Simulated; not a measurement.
What PBE and CCSD(T) cost for C6H12

C6H12 has 18 atoms, and is taken here with a charge of +1 and with spin multiplicity 2. A run at the CCSD(T)/def2-TZVPP level (354 basis functions) needed 67 s, on one NVIDIA H100 GPU and 2 threads of an AMD EPYC 7R13 (Zen 3). Every run below took under five minutes.

Neighbour distances: C–C 1.33 to 1.53 Å, C–H 1.09 to 1.10 Å. Single points, computed with an electronic-structure code. Settings: unrestricted. Hardware for each run: one NVIDIA H100 GPU and 2 threads of an AMD EPYC 7R13 (Zen 3).

Method     Basis                       Energy (hartree)  Correlation energy (hartree)  Wall time  Notes
PBE-D4     def2-TZVPP (354 functions)  −235.27972        –                             5.5 s
r²SCAN-D4  def2-TZVPP (354 functions)  −235.45960        –                             6.5 s
B3LYP-D4   def2-TZVPP (354 functions)  −235.63752        –                             3.9 s
PBE0-D4    def2-TZVPP (354 functions)  −235.31935        –                             3.3 s
ωB97M-V    def2-TZVPP (354 functions)  −235.46302        –                             6.5 s
B2PLYP     def2-TZVPP (354 functions)  −235.37123        –                             4.9 s      6 frozen orbitals
MP2        def2-QZVPP (702 functions)  −235.02565        −1.03234                      6.0 s      6 frozen orbitals
CCSD(T)    def2-TZVPP (354 functions)  −235.06693        −1.08481                      67 s       6 frozen orbitals

No ratio to PBE-D4/def2-TZVPP is drawn for the higher levels, because of different settings or searches for a lower state.

The CCSD(T)/def2-TZVPP run was launched with:
    dft run in.yaml --threads 2 --pin off --events-out ev --progress --plain --max-ram 22528MiB --backend cuda --devices 0, --max-vram 18GiB

Times are wall-clock times, each measured once on a host shared with other jobs, which makes it rough. Other jobs may have used the GPU too. The program was a development build of December 2026, and later builds may differ in speed. Unless noted, its times include a search for a lower state from other starts. The results hold for the settings shown, and need not be converged.
